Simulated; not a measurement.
# How long does r²SCAN take for In2SiNH2F?

In2SiNH2F has 7 atoms, and is taken here as neutral and with spin multiplicity 1. A run at the r²SCAN-D4/def2-SVP level (108 basis functions) took 1.6 s, on 2 threads of an Intel Xeon 6975P-C (Granite Rapids). Every run below took under ten seconds.

Neighbour distances include: In–In 3.31 Å, In–Si 3.09 Å, In–F 2.15 Å, In–N 2.48 Å. No bond of normal length joins In2SiNHF and H, which come within 2.31 Å. Single points, computed with an electronic-structure code. Hardware for each run: 2 threads of an Intel Xeon 6975P-C (Granite Rapids).

| Method | Basis | Energy (hartree) | HOMO–LUMO gap (eV) | Wall time | Notes |
| --- | --- | --- | --- | --- | --- |
| r²SCAN-D4 | def2-SVP (108 functions) | −825.40681 | 2.96 | 1.6 s | no search from other starts; core potential |
| HF | STO-3G (75 functions) | −11804.07840 | – | 1.3 s |  |

No cost ratio is given, since the runs differ in settings.

The r²SCAN-D4/def2-SVP run was launched with `dft run input.yaml --threads 2 --pin off --max-ram 4350MiB --events-out events.jsonl --progress --plain --runs-dir runs`.

Times are wall-clock times, each measured once on a host shared with other jobs, which makes it rough. The program was a development build of December 2026, and later builds may differ in speed. Unless noted, its times include a search for a lower state from other starts. The results hold for the settings shown, and need not be converged.
